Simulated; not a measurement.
# C2HLiN at 2 levels of theory: results, times and hardware

C2HLiN (SMILES [N]=[C]1[Li-][CH+]1) has 5 atoms, and is taken here as neutral and with spin multiplicity 2. A run at the r²SCAN-D4/def2-SVP level (56 basis functions) finished in 2.5 s, on 1 thread of an Arm Neoverse V1.

Neighbour distances: C–N 1.18 Å, C–C 1.34 Å, Li–C 1.92 to 2.19 Å, C–H 1.08 Å. Single points, computed with an electronic-structure code. Settings: unrestricted. Each one ran with 1 thread of an Arm Neoverse V1.

| Method | Basis | Energy (hartree) | Wall time | Notes |
| --- | --- | --- | --- | --- |
| r²SCAN-D4 | def2-SVP (56 functions) | −138.82845 | 2.5 s | no search from other starts |
| HF | STO-3G (21 functions) | −136.37870 | 0.12 s |  |

No cost ratio is given, since the runs differ in settings. ⟨S²⟩ of the unrestricted determinant reaches 1.02, against 0.75 for a pure spin state.

The r²SCAN-D4/def2-SVP run was launched with `dft run input.yaml --threads 1 --pin off --max-ram 2610MiB --events-out events.jsonl --progress --plain --runs-dir runs`.

Each time is the wall time of a single run on a host shared with other jobs, which makes it rough. The program was a development build of December 2026, and later builds may differ in speed. Unless noted, its times include a search for a lower state from other starts. The results hold for the settings shown, and need not be converged.
